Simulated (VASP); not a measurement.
What PBE and r²SCAN cost for USe2

The system is a crystal of composition USe2. A run at the r²SCAN level (6 atoms, 8×8×2 k mesh) took 11 min in VASP, with 8 MPI ranks on an Intel Xeon Platinum 8559C (Emerald Rapids).

Cell: 6 atoms, space group P6_3/mmc, edges of 3.663, 3.663 and 13.343 Å, angles of 90°, 90° and 120°, 25.84 Å³ per atom. Single points with forces and stress, run with VASP 6.6.1. Settings: plane waves to 800 eV with PAW (Se, U); an 8×8×2 k mesh; no spin polarisation.

Method  Gap (eV)  Pressure (GPa)  Largest force (eV/Å)  Wall time  Hardware
PBE     none      5.6             0.264                 1.8 min    8 MPI ranks, Intel Xeon Platinum 8375C (Ice Lake)
r²SCAN  0.14      5.7             0.175                 11 min     8 MPI ranks, Intel Xeon Platinum 8559C (Emerald Rapids)

No cost ratio is given, since the runs differ in hardware and settings. r²SCAN gives a gap of 0.14 eV where PBE gives none. The time of r²SCAN includes a first step with PBE, which took 2.0 min.

Each step of the r²SCAN run was launched with:
    mpirun -np 8 vasp_std > vasp.out

Each time is the wall time of a single run on a host shared with other jobs, which makes it rough. Gaps are read on the k mesh, which can miss the band edges. Results belong to these settings; their convergence is not shown here.
